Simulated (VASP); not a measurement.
# How long does r²SCAN take for ZnSi23HO48?

The system is a supercell of composition ZnSi23HO48 with a charge of +1 per cell. A run at the r²SCAN level (73 atoms, 1×1×1 k mesh) finished in 24 min in VASP, on one NVIDIA H100 GPU and 4 MPI ranks on an AMD EPYC 7R13 (Zen 3).

Cell: 73 atoms, edges of 10.042, 10.042 and 11.019 Å, angles of 90°, 90° and 120°, 13.18 Å³ per atom. Single points with forces, stress and populations, computed with VASP 6.6.1. Settings: a 1×1×1 k mesh; spin-polarised; total moment held.

| Method | Basis | Largest force (eV/Å) | Net moment (μB) | Wall time | Hardware | Notes |
| --- | --- | --- | --- | --- | --- | --- |
| PBE | PAW (H, O, Si, Zn), 520 eV | 0.107 | 2.00 | 25 min | 1 MPI rank, Intel Xeon |  |
| r²SCAN | PAW (H, O, Si, Zn), 580 eV | 0.754 | 2.00 | 24 min | 1 × NVIDIA H100 + 4 MPI ranks, AMD EPYC 7R13 (Zen 3) | also fields on a grid |

No cost ratio is given, since the runs differ in hardware and settings. The time of r²SCAN includes a first step with PBE, which took 6.6 min. A busy host probably lengthened the run of r²SCAN.

Each step of the r²SCAN run was launched with `mpirun -np 4 vasp_gam > vasp.out`.

Each time is the wall time of a single run on a shared host, where other jobs can slow it. Other jobs may have used the GPU too. The 1×1×1 mesh is coarse, and a denser one would cost more. Results belong to these settings; their convergence is not shown here.
